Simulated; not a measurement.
# Sn2H4O6 at 6 levels of theory: results, times and hardware

Sn2H4O6 has 12 atoms, and is taken here as neutral and with spin multiplicity 1. A run at the CCSD(T)/def2-SVP level (156 basis functions) needed 1.7 min, on 4 threads of an Arm Neoverse V2, building on an earlier run.

Neighbour distances: Sn–Sn 3.27 Å, Sn–O 1.98 to 2.38 Å, O–O 1.39 to 1.48 Å, O–H 0.97 to 1.01 Å. No bond of normal length joins Sn2H2O3 and H2O3, which come within 1.67 Å. Single points, run with an electronic-structure code. Settings: no search from other starts; core potential; started from an earlier run. Hardware for each run: 4 threads of an Arm Neoverse V2.

| Method | Basis | Energy (hartree) | Correlation energy (hartree) | HOMO–LUMO gap (eV) | Dipole (D) | Wall time | Notes |
| --- | --- | --- | --- | --- | --- | --- | --- |
| PBE-D4 | def2-TZVP (310 functions) | −882.08549 | – | 2.98 | 1.64 | 4.8 s | also forces |
| r²SCAN-D4 | def2-TZVP (310 functions) | −882.46996 | – | 3.36 | – | 8.0 s |  |
| LC-ωPBE | def2-TZVP (310 functions) | −882.28974 | – | 9.21 | – | 6.0 s |  |
| PBE0-D4 | def2-TZVP (310 functions) | −882.05130 | – | 4.77 | – | 9.5 s |  |
| r²SCAN0-D4 | def2-TZVP (310 functions) | −882.31220 | – | 5.03 | – | 12 s |  |
| CCSD(T) | def2-SVP (156 functions) | −879.13930 | −1.43128 | – | – | 1.7 min | 14 frozen orbitals |

No ratio to PBE-D4/def2-TZVP is drawn for the higher levels, since the runs differ in settings.

The CCSD(T)/def2-SVP run was launched with `dft run in.yaml --threads 4 --pin off --events-out ev --progress --plain --max-ram 8704MiB`.

Each time is the wall time of a single run on a shared host, where other jobs can slow it. The program was a development build of December 2026, and later builds may differ in speed. Results belong to these settings; their convergence is not shown here.
